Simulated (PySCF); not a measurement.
# CH9NSeSi2: results and run times by method

CH9NSeSi2 (SMILES CN[SiH2][Se][SiH3]) has 14 atoms, and is taken here as neutral and with spin multiplicity 1. An NMR calculation at the PBE0/pcSseg-1 level (168 basis functions) needed 32 s in PySCF, on 1 thread of an Intel Xeon Platinum 8259CL (Cascade Lake). Every run below took under five minutes.

Neighbour distances include: Si–Se 2.28 to 2.29 Å, Si–N 1.72 Å, C–N 1.44 Å, Si–H 1.49 to 1.50 Å. NMR calculations, run with PySCF 2.14.0 (with in-house routines). Settings: density fitting. Each one ran with 1 thread of an Intel Xeon Platinum 8259CL (Cascade Lake).
- PBE0 (pcSseg-1, 168 functions; also field gradients): 32 s; mean C shielding 151.9 ppm, mean H shielding 27.67 ppm, HOMO–LUMO gap 6.90 eV
- WP04 (pcSseg-2, 347 functions): 2.2 min; mean C shielding 137.3 ppm, mean H shielding 28.32 ppm, HOMO–LUMO gap 6.11 eV

No cost ratio is given, since the runs differ in settings.

Each time is the wall time of a single run on a shared host, where other jobs can slow it. Results belong to these settings; their convergence is not shown here.
